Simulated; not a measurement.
# CH4NSi at 6 levels of theory: results, times and hardware

CH4NSi (SMILES [CH-]=N[SiH3]) has 7 atoms, and is taken here with a charge of −1 and with spin multiplicity 1. A run at the CCSD(T)/def2-TZVPPD level (190 basis functions) needed 42 s, on 2 threads of an Arm Neoverse V1.

Neighbour distances: Si–N 1.72 Å, C–N 1.30 Å, Si–H 1.51 to 1.52 Å, C–H 1.16 Å. Single points, run with an electronic-structure code. Settings: def2-TZVPPD (190 functions). Each one ran with 2 threads of an Arm Neoverse V1.
- PBE-D4: 2.2 s; energy −384.47938 hartree
- r²SCAN-D4: 4.7 s; energy −384.65936 hartree
- B3LYP-D4: 2.8 s; energy −384.78330 hartree
- PBE0-D4: 2.7 s; energy −384.50594 hartree, HOMO–LUMO gap 3.01 eV
- ωB97M-V: 10 s; energy −384.67964 hartree
- CCSD(T) (7 frozen orbitals): 42 s; energy −384.10271 hartree, correlation energy −0.55769 hartree

At the same numerical settings on the same kind of machine, r²SCAN-D4 took about 2.2 times as long as PBE-D4, ωB97M-V about 4.6 times and CCSD(T) about 19 times. The highest filled level lies above zero in at least one run, where the extra charge is then held only by the finite basis.

The CCSD(T) run was launched with `dft run in.yaml --threads 2 --pin off --events-out ev --progress --plain --max-ram 4352MiB`.

Times are wall-clock times, each measured once on a host shared with other jobs, which makes it rough. The times of the program are those of a development build of December 2026. Unless noted, its times include a search for a lower state from other starts. Results belong to these settings; their convergence is not shown here.
